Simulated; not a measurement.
How long does CCSDT(Q) take for SeS2?

SeS2 has 3 atoms, and is taken here as neutral and with spin multiplicity 3, which need not be its ground state. A run at the CCSDT(Q)/cc-pVDZ level (63 basis functions) took 82 s, on 1 thread of an Intel Xeon at 2.6 GHz. Every run below took under five minutes.

Neighbour distances: Se–S 2.04 Å. Single points, run with an electronic-structure code. Settings: cc-pVDZ (63 functions); unrestricted. Hardware for each run: 1 thread of an Intel Xeon at 2.6 GHz.

Method    Energy (hartree)  Correlation energy (hartree)  Dipole (D)  Wall time  Notes
BLYP      −3197.90462       –                             –           7.5 s
PBE       −3197.17082       –                             –           7.5 s
r²SCAN    −3197.79840       –                             0.74        35 s       also forces
HF        −3194.84347       –                             –           7.5 s
B3LYP     −3197.92435       –                             –           25 s
PBE0      −3197.30041       –                             0.51        18 s       also forces
r²SCAN0   −3197.77834       –                             –           26 s
B2PLYP    −3197.15209       –                             –           18 s       24 frozen orbitals
MP2       −3195.16860       −0.32513                      –           9.5 s      24 frozen orbitals; also forces
RPA@PBE   −3195.37793       −0.61040                      –           13 s       24 frozen orbitals
BCCD      −3195.20629       −0.36283                      –           19 s       24 frozen orbitals
CCSD(T)   −3195.21958       −0.37612                      –           27 s       24 frozen orbitals; also forces
CCSDT(Q)  −3195.22214       −0.37866                      –           82 s       24 frozen orbitals

No ratio to PBE is drawn for the higher levels, because of different settings or searches for a lower state. CCSDT(Q) lies 2.56 millihartree below CCSD(T).

The CCSDT(Q) run was launched with:
    dft run in.yaml --threads 1 --pin off --events-out ev --progress --plain --max-ram 2393MiB

Each time is the wall time of a single run on a host shared with other jobs, which makes it rough. The times of the program are those of a development build of December 2026. Unless noted, its times include a search for a lower state from other starts. The results hold for the settings shown, and need not be converged.
